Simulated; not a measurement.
# AlGeSiNH at 2 levels of theory: results, times and hardware

AlGeSiNH (SMILES [Ge][N]1[AlH][Si]1) has 5 atoms, and is taken here as neutral and with spin multiplicity 2. A run at the r²SCAN-D4/def2-SVP level (87 basis functions) took 9.0 s, on 1 thread of an AMD EPYC 7R43 (Zen 3). Every run below took under ten seconds.

Neighbour distances include: Ge–N 1.69 Å, Al–Si 2.32 Å, Si–N 1.85 Å, Al–N 2.02 Å. Single points, run with an electronic-structure code. Settings: unrestricted. Each run used 1 thread of an AMD EPYC 7R43 (Zen 3).

| Method | Basis | Energy (hartree) | Wall time | Notes |
| --- | --- | --- | --- | --- |
| r²SCAN-D4 | def2-SVP (87 functions) | −2663.67776 | 9.0 s | no search from other starts |
| HF | STO-3G (42 functions) | −2630.59734 | 4.5 s |  |

No ratio is drawn from the two times, since the runs differ in settings. ⟨S²⟩ of the unrestricted determinant reaches 1.21, against 0.75 for a pure spin state.

The r²SCAN-D4/def2-SVP run was launched with `dft run input.yaml --threads 1 --pin off --max-ram 2610MiB --events-out events.jsonl --progress --plain --runs-dir runs`.

Times are wall-clock times, each measured once on a shared host, where other jobs can slow it. The times of the program are those of a development build of December 2026. Unless noted, its times include a search for a lower state from other starts. The results hold for the settings shown, and need not be converged.
